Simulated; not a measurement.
# The cost of calculations on GaAlSiH3Cl

GaAlSiH3Cl has 7 atoms, and is taken here as neutral and with spin multiplicity 1. A run at the r²SCAN-D4/def2-SVP level (101 basis functions) needed 5.7 s, on 1 thread of an Intel Xeon at 2.5 GHz (Skylake/Cascade Lake). Every run below took under ten seconds.

Neighbour distances include: Ga–Cl 2.13 Å, Ga–Si 2.56 Å, Ga–Al 2.85 Å, Al–Si 2.48 Å. Single points, computed with an electronic-structure code. Each one ran with 1 thread of an Intel Xeon at 2.5 GHz (Skylake/Cascade Lake).
- r²SCAN-D4 (def2-SVP, 101 functions; no search from other starts): 5.7 s; energy −2918.10332 hartree, HOMO–LUMO gap 1.74 eV
- HF (STO-3G, 48 functions): 1.9 s; energy −2881.70890 hartree

No ratio is drawn from the two times, since the runs differ in settings.

The r²SCAN-D4/def2-SVP run was launched with `dft run input.yaml --threads 1 --pin off --max-ram 2610MiB --events-out events.jsonl --progress --plain --runs-dir runs`.

Times are wall-clock times, each measured once on a host shared with other jobs, which makes it rough. The times of the program are those of a development build of December 2026. Unless noted, its times include a search for a lower state from other starts. The results hold for the settings shown, and need not be converged.
